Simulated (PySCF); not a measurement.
The cost of calculations on C5H7N3

C5H7N3 (SMILES CN=Cc1ncc[nH]1) has 15 atoms, and is taken here as neutral and with spin multiplicity 1. An NMR calculation at the BHandHLYP/aug-cc-pVDZ level (247 basis functions) finished in 26 s in PySCF, on 1 thread of an Intel Xeon 6975P-C (Granite Rapids). Every run below took under a minute.

Neighbour distances: C–N 1.26 to 1.44 Å, C–C 1.37 to 1.45 Å, N–H 1.01 Å, C–H 1.07 to 1.10 Å. NMR calculations, computed with PySCF 2.14.0 (with in-house routines). Settings: density fitting. Each one ran with 1 thread of an Intel Xeon 6975P-C (Granite Rapids).

Method     Basis                        Mean C shielding (ppm)  Mean H shielding (ppm)  HOMO–LUMO gap (eV)  Wall time  Notes
KT3        pcSseg-1 (171 functions)     73.0                    25.46                   3.76                16 s       continuum solvent, chloroform; also field gradients and a triplet excitation
BHandHLYP  aug-cc-pVDZ (247 functions)  80.0                    25.61                   7.34                26 s

No cost ratio is given, since the runs differ in settings.

Times are wall-clock times, each measured once on a shared host, where other jobs can slow it. Results belong to these settings; their convergence is not shown here.
